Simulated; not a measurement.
# What PBE0 and CCSD(T) cost for WSOCl2

WSOCl2 (SMILES [O]=[W](=[S])([Cl])[Cl]) has 5 atoms, and is taken here as neutral and with spin multiplicity 3, which need not be its ground state. A run at the CCSD(T)/def2-SVP level (100 basis functions) needed 69 s, on 2 threads of an Arm Neoverse V1. Every run below took under five minutes.

Neighbour distances: W–Cl 2.27 to 2.30 Å, W–S 2.32 Å, W–O 1.68 Å. Single points, run with an electronic-structure code. Settings: unrestricted; core potential. Each one ran with 2 threads of an Arm Neoverse V1.

| Method | Basis | Energy (hartree) | Correlation energy (hartree) | Wall time | Notes |
| --- | --- | --- | --- | --- | --- |
| MP2 | def2-TZVPP (213 functions) | −1459.23510 | −1.23240 | 40 s | 16 frozen orbitals |
| CCSD(T) | def2-SVP (100 functions) | −1458.35594 | −0.93565 | 69 s | 16 frozen orbitals |

No cost ratio is given, since the runs differ in settings.

Another geometry was used too. Neighbour distances: W–Cl 2.26 Å, W–S 2.12 Å, W–O 1.69 Å. Single point, run with an electronic-structure code. Settings: def2-TZVPD (221 functions); unrestricted; core potential. PBE0 took 2.0 min on 2 threads of an Arm Neoverse V1. Result: energy −1460.58309 hartree.

The CCSD(T)/def2-SVP run was launched with `dft run input.yaml --threads 2 --pin off --max-ram 5220MiB --events-out events.jsonl --progress --plain --runs-dir runs`.

Times are wall-clock times, each measured once on a shared host, where other jobs can slow it. The times of the program are those of a development build of December 2026. Unless noted, its times include a search for a lower state from other starts. The results hold for the settings shown, and need not be converged.
